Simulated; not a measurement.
# Timings for Ga7N7: PBE, PBE0 and more

Ga7N7 has 14 atoms, and is taken here with a charge of +1 and with spin multiplicity 2. A run at the PBE0-D4/def2-TZVP level (553 basis functions) needed 32 s, on one NVIDIA H100 GPU and 2 threads of an AMD EPYC 7R13 (Zen 3).

Neighbour distances: Ga–Ga 2.79 to 2.90 Å, Ga–N 1.82 to 1.96 Å. Single points, run with an electronic-structure code. Settings: def2-TZVP (553 functions); unrestricted; no search from other starts; density fitting. Each one ran with one NVIDIA H100 GPU and 2 threads of an AMD EPYC 7R13 (Zen 3).

| Method | Energy (hartree) | Wall time | Notes |
| --- | --- | --- | --- |
| PBE-D4 | −13854.66683 | 26 s | started from an earlier run |
| B97M-V | −13854.39976 | 36 s | started from an earlier run |
| PBE0-D4 | −13854.87712 | 32 s |  |

No ratio to PBE-D4 is drawn for B97M-V or PBE0-D4, because of different settings or a start from an earlier run. ⟨S²⟩ of the unrestricted determinant reaches 2.62, against 0.75 for a pure spin state.

The PBE0-D4 run was launched with `dft run in.yaml --threads 2 --pin off --events-out ev --progress --plain --max-ram 32768MiB --backend cuda --devices 0, --max-vram 18GiB`.

Each time is the wall time of a single run on a host shared with other jobs, which makes it rough. Other jobs may have used the GPU too. The program was a development build of December 2026, and later builds may differ in speed. Results belong to these settings; their convergence is not shown here.
